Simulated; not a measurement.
What r²SCAN and HSE06 cost for Al48As47

The system is a supercell of composition Al48As47 with a charge of +1 per cell. A run at the HSE06 level (95 atoms, 1×1×1 shifted k mesh) needed 74 s, on one NVIDIA H100 GPU and 11 threads of an AMD EPYC 7R13 (Zen 3).

Cell: 95 atoms, edges of 12.012, 13.871 and 13.158 Å, angles of 90°, 23.08 Å³ per atom. Single points with forces, populations and analysis of states, computed with an electronic-structure code. Settings: a 1×1×1 shifted k mesh; no spin polarisation; symmetry off. Hardware for each run: one NVIDIA H100 GPU and 11 threads of an AMD EPYC 7R13 (Zen 3).

Method  Basis        Gap (eV)  Largest force (eV/Å)  Wall time
r²SCAN  PAW, 500 eV  1.68      0.161                 13 s
HSE06   PAW, 420 eV  2.04      0.135                 74 s

No cost ratio is given, since the runs differ in settings.

The HSE06 run was launched with:
    dft run in.yaml --threads 11 --pin off --max-ram 161500MiB --runs-dir r --events-out ev --progress --plain --backend cuda --devices 0, --max-vram 75GiB

Each time is the wall time of a single run on a shared host, where other jobs can slow it. Other jobs may have used the GPU too. The times of the program are those of a development build of December 2026. Gaps lie between the cell's highest filled and lowest empty level on the k mesh. Results belong to these settings; their convergence is not shown here.
